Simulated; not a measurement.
# Hf18ZnC2H8O37: results and run times by method

The system is a slab of composition Hf18ZnC2H8O37. A run at the HSE06-D3(BJ) level (66 atoms, 1×1×1 k mesh) took 18 s, on one NVIDIA H100 GPU and 4 threads of an AMD EPYC 7R13 (Zen 3).

Cell: 66 atoms, edges of 10.776, 10.776 and 19.899 Å, angles of 90°, 90° and 60°. Single points, run with an electronic-structure code. Settings: a 1×1×1 k mesh; no spin polarisation. Each one ran with one NVIDIA H100 GPU and 4 threads of an AMD EPYC 7R13 (Zen 3).
- PBE-D3(BJ) (plane waves to 420 eV with PAW; also forces): 2.7 s; gap 3.44 eV, largest force 1.317 eV/Å
- r²SCAN+rVV10 (plane waves to 500 eV with PAW; also forces): 12 s; gap 3.78 eV, largest force 1.481 eV/Å
- HSE06-D3(BJ) (plane waves to 420 eV with PAW): 18 s; gap 4.82 eV

No ratio to PBE-D3(BJ) is drawn for r²SCAN+rVV10 or HSE06-D3(BJ), since the runs differ in settings. The gap is 1.38 eV wider with HSE06-D3(BJ) than with PBE-D3(BJ). The forces show that the atoms are well away from equilibrium.

Times are wall-clock times, each measured once on a shared host, where other jobs can slow it. Other jobs may have used the GPU too. The program was a development build of December 2026, and later builds may differ in speed. Gaps lie between the cell's highest filled and lowest empty level on the k mesh. The results hold for the settings shown, and need not be converged.
